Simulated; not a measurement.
CH4BFO2: results and run times by method

CH4BFO2 has 9 atoms, and is taken here as neutral and with spin multiplicity 1. A run at the CCSD(T)/def2-TZVPP level (211 basis functions) took 1.9 min, on 2 threads of an Arm Neoverse V2. Every run below took under five minutes.

Neighbour distances include: C–F 1.41 Å, C–O 1.37 Å, B–O 1.35 Å, B–C 1.59 Å. Single points, run with an electronic-structure code. Hardware for each run: 2 threads of an Arm Neoverse V2.

Method        Basis                       Energy (hartree)  Correlation energy (hartree)  HOMO–LUMO gap (eV)  Dipole (D)  Wall time  Notes
BLYP-D4       def2-TZVPP (211 functions)  −315.78068        –                             5.04                –           2.1 s
revPBE-D4     def2-TZVPP (211 functions)  −315.74294        –                             5.04                –           1.9 s
B97M-V        def2-TZVPP (211 functions)  −315.75574        –                             5.75                –           9.5 s
r²SCAN-D4     def2-TZVPP (211 functions)  −315.67567        –                             5.65                3.52        4.8 s      also forces
CAM-B3LYP-D4  def2-TZVPP (211 functions)  −315.73125        –                             10.20               –           3.0 s
HSE06-D4      def2-TZVPP (211 functions)  −315.48095        –                             6.80                –           2.8 s
PBE0-D4       def2-TZVPP (211 functions)  −315.49589        –                             7.60                –           2.5 s
PBE-QIDH      def2-TZVPP (211 functions)  −315.44984        –                             –                   –           4.8 s      5 frozen orbitals
MP2           def2-QZVPP (405 functions)  −315.31239        −1.07368                      –                   –           18 s       5 frozen orbitals
RPA@PBE       def2-TZVPP (211 functions)  −315.71069        −1.54576                      –                   –           5.5 s      5 frozen orbitals
CCSD(T)       def2-TZVPP (211 functions)  −315.27343        −1.04911                      –                   –           1.9 min    5 frozen orbitals

On like hardware and at like settings, PBE-QIDH/def2-TZVPP took about 2.3 times as long as BLYP-D4/def2-TZVPP, RPA@PBE/def2-TZVPP about 2.6 times and CCSD(T)/def2-TZVPP about 53 times. No ratio to BLYP-D4/def2-TZVPP is drawn for r²SCAN-D4/def2-TZVPP or MP2/def2-QZVPP, since the runs differ in settings.

Neighbour distances at the start include: C–F 1.44 Å, C–O 1.38 Å, B–O 1.36 Å, B–C 1.60 Å. Geometry optimisations, run with an electronic-structure code.

Method     Basis                      Energy (hartree)  Dipole (D)  Wall time  Hardware
r²SCAN-D4  def2-SVP (90 functions)    −315.29080        3.48        42 s       1 thread, Arm Neoverse V1
PBE0-D4    def2-TZVP (179 functions)  −315.49249        3.61        26 s       2 threads, Arm Neoverse V2

No cost ratio is given, since the runs differ in hardware and settings.

The CCSD(T)/def2-TZVPP run was launched with:
    dft run in.yaml --threads 2 --pin off --events-out ev --progress --plain --max-ram 4352MiB

Times are wall-clock times, each measured once on a shared host, where other jobs can slow it. The times of the program are those of a development build of December 2026. Unless noted, its times include a search for a lower state from other starts. Results belong to these settings; their convergence is not shown here.
